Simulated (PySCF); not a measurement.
# C4H13NSi at 2 levels of theory: results, times and hardware

C4H13NSi (SMILES CCCN(C)[SiH3]) has 19 atoms, and is taken here as neutral and with spin multiplicity 1. A TDDFT calculation at the PBE0/def2-SVPD level (228 basis functions) needed 37 s in PySCF, on 1 thread of an Intel Xeon Platinum 8259CL (Cascade Lake). Every run below took under a minute.

Neighbour distances include: Si–N 1.72 Å, C–N 1.44 Å, C–C 1.52 to 1.53 Å, Si–H 1.46 to 1.47 Å. TDDFT calculations with polarisability, computed with PySCF 2.14.0 (with in-house routines). Settings: def2-SVPD (228 functions); density fitting. Each one ran with 1 thread of an Intel Xeon Platinum 8259CL (Cascade Lake).
- KT3 (3 singlets and 2 triplets): 55 s; lowest singlet excitation 4.79 eV, HOMO–LUMO gap 4.76 eV
- PBE0 (6 singlets and 2 triplets): 37 s; lowest singlet excitation 5.47 eV, HOMO–LUMO gap 6.73 eV

No cost ratio is given, since the runs differ in settings.

Times are wall-clock times, each measured once on a shared host, where other jobs can slow it. Results belong to these settings; their convergence is not shown here.
